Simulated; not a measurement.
# How long does PBE0 take for C34H30Si2?

C34H30Si2 has 66 atoms, and is taken here with a charge of −1 and with spin multiplicity 2. A run at the PBE0-D4/def2-SVP level (662 basis functions) took 34 s, on one NVIDIA H100 GPU and 2 threads of an AMD EPYC 7R13 (Zen 3).

Neighbour distances: Si–C 1.85 to 1.89 Å, C–C 1.23 to 1.43 Å, C–H 1.10 to 1.11 Å. Single points, run with an electronic-structure code. Settings: def2-SVP (662 functions); unrestricted; no search from other starts; density fitting. Hardware for each run: one NVIDIA H100 GPU and 2 threads of an AMD EPYC 7R13 (Zen 3).

| Method | Energy (hartree) | Wall time | Notes |
| --- | --- | --- | --- |
| PBE-D4 | −1889.51032 | 26 s | started from an earlier run |
| PBE0-D4 | −1889.67205 | 34 s |  |

No cost ratio is given, since the runs differ in settings.

The PBE0-D4 run was launched with `dft run in.yaml --threads 2 --pin off --events-out ev --progress --plain --max-ram 32768MiB --backend cuda --devices 0, --max-vram 18GiB`.

Each time is the wall time of a single run on a host shared with other jobs, which makes it rough. Other jobs may have used the GPU too. The times of the program are those of a development build of December 2026. The results hold for the settings shown, and need not be converged.
